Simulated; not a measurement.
# C3H3AlF: results and run times by method

C3H3AlF (SMILES [CH2]C#[C][AlH][F]) has 8 atoms, and is taken here as neutral and with spin multiplicity 2. A run at the r²SCAN-D4/def2-SVP level (89 basis functions) needed 4.2 s, on 2 threads of an Intel Xeon Platinum 8259CL (Cascade Lake). Every run below took under ten seconds.

Neighbour distances include: Al–F 1.65 Å, Al–C 1.92 Å, C–C 1.24 to 1.34 Å, Al–H 1.52 Å. Single points, computed with an electronic-structure code. Settings: unrestricted. Each run used 2 threads of an Intel Xeon Platinum 8259CL (Cascade Lake).

| Method | Basis | Energy (hartree) | Wall time | Notes |
| --- | --- | --- | --- | --- |
| r²SCAN-D4 | def2-SVP (89 functions) | −457.99202 | 4.2 s | no search from other starts |
| HF | STO-3G (32 functions) | −450.96583 | 0.38 s |  |

No cost ratio is given, since the runs differ in settings. ⟨S²⟩ of the unrestricted determinant reaches 1.20, against 0.75 for a pure spin state.

The r²SCAN-D4/def2-SVP run was launched with `dft run input.yaml --threads 2 --pin off --max-ram 4350MiB --events-out events.jsonl --progress --plain --runs-dir runs`.

Times are wall-clock times, each measured once on a host shared with other jobs, which makes it rough. The times of the program are those of a development build of December 2026. Unless noted, its times include a search for a lower state from other starts. The results hold for the settings shown, and need not be converged.
